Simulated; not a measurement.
# C11: results and run times by method

C11 (SMILES [C]=C=C=C=C=C=C=C=C=C=[C]) has 11 atoms, and is taken here as neutral and with spin multiplicity 1. A geometry optimisation at the MP2/cc-pVTZ level (330 basis functions) needed 2.3 min, on 8 threads of an Arm Neoverse V1.

Neighbour distances at the start: C–C 1.28 to 1.30 Å. Geometry optimisations, computed with an electronic-structure code. Settings: cc-pVTZ (330 functions).

| Method | Energy (hartree) | Correlation energy (hartree) | Wall time | Hardware | Notes |
| --- | --- | --- | --- | --- | --- |
| PBE | −418.31574 | – | 13 s | 8 threads, Intel Xeon Platinum 8375C (Ice Lake) |  |
| r²SCAN | −418.58423 | – | 26 s | 8 threads, Arm Neoverse V2 |  |
| HF | −416.13101 | – | 56 s | 8 threads, Intel Xeon Platinum 8375C (Ice Lake) |  |
| B3LYP | −418.82325 | – | 27 s | 8 threads, Arm Neoverse V2 |  |
| PBE0 | −418.27728 | – | 25 s | 8 threads, Arm Neoverse V2 |  |
| ωB97X-V | −418.60273 | – | 1.7 min | 8 threads, Arm Neoverse V2 |  |
| B2PLYP | −418.47415 | – | 1.7 min | 8 threads, Arm Neoverse V2 | 11 frozen orbitals |
| MP2 | −417.74370 | −1.61570 | 2.3 min | 8 threads, Arm Neoverse V1 | 11 frozen orbitals |

No ratio to PBE is drawn for the higher levels, since the runs differ in hardware.

The MP2 run was launched with `dft run input.yaml --threads 8 --pin off --max-ram 16384MiB --backend cpu --events-out ev --progress --plain --runs-dir out`.

Each time is the wall time of a single run on a shared host, where other jobs can slow it. The times of the program are those of a development build of December 2026. Unless noted, its times include a search for a lower state from other starts. The results hold for the settings shown, and need not be converged.
